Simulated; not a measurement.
# Si2NH3Cl2F2: results and run times by method

Si2NH3Cl2F2 (SMILES F[SiH2]N[Si](F)(Cl)Cl) has 10 atoms, and is taken here as neutral and with spin multiplicity 1. A run at the CCSD(T)/def2-TZVPP level (303 basis functions) finished in 7.0 s, on one NVIDIA H100 GPU and 2 threads of an AMD EPYC 7R13 (Zen 3). Every run below took under ten seconds.

Neighbour distances include: Si–Cl 2.02 to 2.03 Å, Si–F 1.58 to 1.60 Å, Si–N 1.69 to 1.72 Å, Si–H 1.47 to 1.48 Å. Single points, computed with an electronic-structure code. Hardware for each run: one NVIDIA H100 GPU and 2 threads of an AMD EPYC 7R13 (Zen 3).

| Method | Basis | Energy (hartree) | Correlation energy (hartree) | HOMO–LUMO gap (eV) | Dipole (D) | Wall time | Notes |
| --- | --- | --- | --- | --- | --- | --- | --- |
| PBE-D4 | def2-TZVPP (303 functions) | −1755.18094 | – | 6.78 | 1.66 | 2.5 s | also forces |
| r²SCAN-D4 | def2-TZVPP (303 functions) | −1755.89159 | – | 7.62 | 1.73 | 3.0 s | also forces |
| B3LYP-D4 | def2-TZVPP (303 functions) | −1756.19327 | – | 8.60 | 1.74 | 5.5 s | also forces |
| PBE0-D4 | def2-TZVPP (303 functions) | −1755.31654 | – | 9.16 | – | 3.6 s |  |
| ωB97X-V | def2-TZVPP (303 functions) | −1755.79653 | – | 13.61 | – | 6.0 s |  |
| B2PLYP | def2-TZVPP (303 functions) | −1755.46766 | – | – | – | 3.0 s | 23 frozen orbitals |
| MP2 | def2-QZVPP (541 functions) | −1753.92384 | −1.43486 | – | – | 5.5 s | 23 frozen orbitals |
| CCSD(T) | def2-TZVPP (303 functions) | −1753.84289 | −1.41078 | – | – | 7.0 s | 23 frozen orbitals |

No ratio to PBE-D4/def2-TZVPP is drawn for the higher levels, because of different settings or a GPU on a shared host.

The CCSD(T)/def2-TZVPP run was launched with `dft run in.yaml --threads 2 --pin off --events-out ev --progress --plain --max-ram 31744MiB --backend cuda --devices 0, --max-vram 18GiB`.

Each time is the wall time of a single run on a host shared with other jobs, which makes it rough. Other jobs may have used the GPU too. The program was a development build of December 2026, and later builds may differ in speed. Unless noted, its times include a search for a lower state from other starts. The results hold for the settings shown, and need not be converged.
